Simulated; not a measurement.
# The cost of calculations on CaSi15C16

The system is a supercell of composition CaSi15C16 with a charge of +2 per cell. A run at the HSE06 level (32 atoms, 1×1×1 shifted k mesh) finished in 32 s, on 8 threads of an Arm Neoverse V2, building on an earlier run. Every run below took under a minute.

Cell: 32 atoms, edges of 7.586 Å, angles of 109.5°, 10.50 Å³ per atom. Single points with forces, run with an electronic-structure code. Settings: a 1×1×1 shifted k mesh; spin-polarised; total moment held. Each one ran with 8 threads of an Arm Neoverse V2.

| Method | Basis | Gap (eV) | Largest force (eV/Å) | Net moment (μB) | Wall time | Notes |
| --- | --- | --- | --- | --- | --- | --- |
| PBE | PAW (an earlier set), 550 eV | 0.40 | 0.018 | 2.00 | 5.9 s |  |
| r²SCAN | PAW (an earlier set), 500 eV | 0.81 | 0.383 | 2.00 | 8.6 s |  |
| HSE06 | PAW (an earlier set), 420 eV | – | 0.410 | – | 32 s | started from an earlier run; also populations, field gradients and analysis of states |

No ratio to PBE is drawn for r²SCAN or HSE06, since the runs differ in settings. At one k point in this cell, the results of HSE06 may be off.

The HSE06 run was launched with `dft run input.yaml --threads 8 --pin off --max-ram 19783MiB --backend cpu --events-out ev --progress --plain --runs-dir out`.

Times are wall-clock times, each measured once on a host shared with other jobs, which makes it rough. The times of the program are those of a development build of December 2026. With spin, its times can include a search for a lower state. Gaps lie between the cell's highest filled and lowest empty level on the k mesh. The 1×1×1 mesh is coarse, and a denser one would cost more. Results belong to these settings; their convergence is not shown here.
